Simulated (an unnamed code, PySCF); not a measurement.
# Timings for C6H6OS: r²SCAN, PBE0 and more

C6H6OS (SMILES C=Cc1ccoc1S) has 14 atoms, and is taken here as neutral and with spin multiplicity 1.

Neighbour distances include: C–S 1.75 Å, C–O 1.34 to 1.35 Å, C–C 1.33 to 1.45 Å, S–H 1.33 Å. Single points, computed with the unnamed code. Each run used 4 threads of an Arm Neoverse V1.

| Method | Basis | Energy (hartree) | Wall time | Notes |
| --- | --- | --- | --- | --- |
| r²SCAN-D4 | def2-SVP (146 functions) | −705.06305 | 2.2 s | no search from other starts |
| HF | STO-3G (50 functions) | −694.87106 | 0.24 s |  |

No cost ratio is given, since the runs differ in settings.

Neighbour distances include: C–S 1.75 Å, C–O 1.34 to 1.35 Å, C–C 1.33 to 1.45 Å, S–H 1.33 Å. NMR calculation, computed with PySCF 2.14.0 (with in-house routines). Settings: pcSseg-1 (173 functions); density fitting; PBE0. Result: mean C shielding 53.9 ppm, mean H shielding 25.61 ppm, HOMO–LUMO gap 5.29 eV.

The r²SCAN-D4/def2-SVP run was launched with `dft run input.yaml --threads 4 --pin off --max-ram 7830MiB --events-out events.jsonl --progress --plain --runs-dir runs`.

Times are wall-clock times, each measured once on a shared host, where other jobs can slow it. The unnamed code was a development build of December 2026, and later builds may differ in speed. Unless noted, its times include a search for a lower state from other starts. The results hold for the settings shown, and need not be converged.
